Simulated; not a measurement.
# Sn3O4: results and run times by method

Sn3O4 has 7 atoms, and is taken here as neutral and with spin multiplicity 3, which need not be its ground state. A run at the HSE06-D4/def2-TZVP level (274 basis functions) finished in 24 s, on 4 threads of an Arm Neoverse V1, building on an earlier run. Every run below took under a minute.

Neighbour distances: Sn–O 1.95 to 2.43 Å, O–O 1.34 Å. Single points, run with an electronic-structure code. Settings: def2-TZVP (274 functions); unrestricted; no search from other starts; core potential. Hardware for each run: 4 threads of an Arm Neoverse V1.
- PBE-D4 (started from an earlier run): 8.5 s; energy −943.68565 hartree
- HSE06-D4 (started from an earlier run): 24 s; energy −943.63922 hartree
- PBE0-D4: 31 s; energy −943.65519 hartree

No ratio to PBE-D4 is drawn for HSE06-D4 or PBE0-D4, because of different settings or a start from an earlier run.

The HSE06-D4 run was launched with `dft run in.yaml --threads 4 --pin off --events-out ev --progress --plain --max-ram 4787MiB`.

Times are wall-clock times, each measured once on a shared host, where other jobs can slow it. The times of the program are those of a development build of December 2026. The results hold for the settings shown, and need not be converged.
